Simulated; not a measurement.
The cost of calculations on AlNH4Cl2

AlNH4Cl2 has 8 atoms, and is taken here as neutral and with spin multiplicity 1. A run at the CCSD(T)/def2-TZVPP level (213 basis functions) finished in 51 s, on 4 threads of an Arm Neoverse V1.

Neighbour distances: Al–Cl 2.09 Å, Al–N 1.75 Å, N–H 1.01 Å, H–H 0.75 Å. No bond of normal length joins AlNH2Cl2 and H2, which come within 2.40 Å. The geometry need not be a minimum. Single points, run with an electronic-structure code. Each run used 4 threads of an Arm Neoverse V1.

Method     Basis                       Energy (hartree)  Correlation energy (hartree)  HOMO–LUMO gap (eV)  Wall time  Notes
LDA        def2-TZVPP (213 functions)  −1215.69847       –                             –                   0.95 s
PBE-D4     def2-TZVPP (213 functions)  −1219.62724       –                             –                   1.6 s
B97M-V     def2-TZVPP (213 functions)  −1219.90666       –                             –                   7.5 s
r²SCAN-D4  def2-TZVPP (213 functions)  −1220.09705       –                             –                   3.3 s
HF         STO-3G (36 functions)       −1204.41451       –                             –                   0.10 s
B3LYP-D4   def2-TZVPP (213 functions)  −1220.27939       –                             –                   1.9 s
PBE0-D4    def2-TZVPP (213 functions)  −1219.73149       –                             7.75                2.2 s
ωB97M-V    def2-TZVPP (213 functions)  −1220.12311       –                             –                   6.5 s
B2PLYP     def2-TZVPP (213 functions)  −1219.79207       –                             –                   3.5 s      16 frozen orbitals
MP2        def2-QZVPP (387 functions)  −1218.71692       −0.75842                      –                   13 s       16 frozen orbitals
RPA@PBE    def2-TZVPP (213 functions)  −1219.02857       −1.15220                      –                   3.3 s      16 frozen orbitals
CCSD(T)    def2-TZVPP (213 functions)  −1218.69436       −0.77193                      –                   51 s       16 frozen orbitals

On like hardware and at like settings, B2PLYP/def2-TZVPP took about 2.2 times as long as PBE-D4/def2-TZVPP, RPA@PBE/def2-TZVPP about 2.0 times and CCSD(T)/def2-TZVPP about 32 times. No ratio to PBE-D4/def2-TZVPP is drawn for MP2/def2-QZVPP, since the runs differ in settings.

The CCSD(T)/def2-TZVPP run was launched with:
    dft run in.yaml --threads 4 --pin off --events-out ev --progress --plain --max-ram 9574MiB

Each time is the wall time of a single run on a shared host, where other jobs can slow it. The times of the program are those of a development build of December 2026. Unless noted, its times include a search for a lower state from other starts. Results belong to these settings; their convergence is not shown here.
